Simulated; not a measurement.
# Timings for B4AsP3: PBE, HSE06 and more

The system is a crystal of composition B4AsP3. A run at the HSE06 level (8 atoms, 4×4×2 k mesh) finished in 33 s, on 4 threads of an Arm Neoverse V2.

Cell: 8 atoms, space group P-4m2, edges of 3.251, 3.251 and 9.200 Å, angles of 90°, 12.15 Å³ per atom. Single points with forces, stress and bands on a path, run with an electronic-structure code. Settings: no spin polarisation. Hardware for each run: 4 threads of an Arm Neoverse V2.

| Method | Basis | k mesh | Gap (eV) | Pressure (GPa) | Largest force (eV/Å) | Wall time | Notes |
| --- | --- | --- | --- | --- | --- | --- | --- |
| PBE | PAW, 420 eV | 8×8×4 | 1.05 | 1.5 | 0.086 | 5.4 s |  |
| r²SCAN | PAW, 500 eV | 8×8×4 | 1.21 | 0.0 | 0.002 | 6.9 s |  |
| HSE06 | PAW, 420 eV | 4×4×2 | 1.79 | −1.0 | 0.020 | 33 s | also fields on a grid |
| PBE0 | PAW, 420 eV | 4×4×2 | 2.50 | −1.1 | 0.022 | 32 s |  |

No ratio to PBE is drawn for r²SCAN, HSE06 or PBE0, since the runs differ in settings.

Starting cell: 8 atoms, space group P-4m2, edges of 3.261, 3.261 and 9.231 Å, angles of 90°, 12.27 Å³ per atom. Relaxation of cell and atoms, run with an electronic-structure code. Settings: plane waves to 500 eV with PAW; an 8×8×4 k mesh; no spin polarisation. r²SCAN took 21 s on 4 threads of an Arm Neoverse V2. Result: relaxed volume 12.15 Å³/atom, gap 1.21 eV.

The HSE06 run was launched with `dft run input.yaml --threads 4 --pin off --max-ram 6451MiB --backend cpu --events-out ev --progress --plain --runs-dir out`.

Times are wall-clock times, each measured once on a host shared with other jobs, which makes it rough. The times of the program are those of a development build of December 2026. Gaps are read on the k mesh, which can miss the band edges. Results belong to these settings; their convergence is not shown here.
